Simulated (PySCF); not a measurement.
# What revPBE and CAM-B3LYP cost for LaB3H12

LaB3H12 has 16 atoms, and is taken here as neutral and with spin multiplicity 1. A run at the CAM-B3LYP level (134 basis functions) finished in 23 s in PySCF, on 4 threads of an Intel Xeon at 2.5 GHz (Skylake/Cascade Lake), building on an earlier run.

Neighbour distances: La–B 2.62 Å, La–H 2.40 to 2.44 Å, B–H 1.21 to 1.26 Å. Single points with forces, run with PySCF 2.14.0. Settings: La def2-SVP with ECP46, B def2-SVP, H def2-SVP (134 functions); density fitting; started from an earlier run. Each run used 4 threads of an Intel Xeon at 2.5 GHz (Skylake/Cascade Lake).

| Method | Energy (hartree) | HOMO–LUMO gap (eV) | Wall time |
| --- | --- | --- | --- |
| revPBE | −113.34098 | 4.40 | 22 s |
| M06-L | −113.34993 | 5.23 | 34 s |
| HF | −112.15228 | 12.48 | 5.9 s |
| CAM-B3LYP | −113.21950 | 8.68 | 23 s |

No ratio to revPBE is drawn for M06-L or CAM-B3LYP, because of a start from an earlier run.

The CAM-B3LYP run was launched with `OMP_NUM_THREADS=4 python run.py`.

Each time is the wall time of a single run on a host shared with other jobs, which makes it rough. The results hold for the settings shown, and need not be converged.
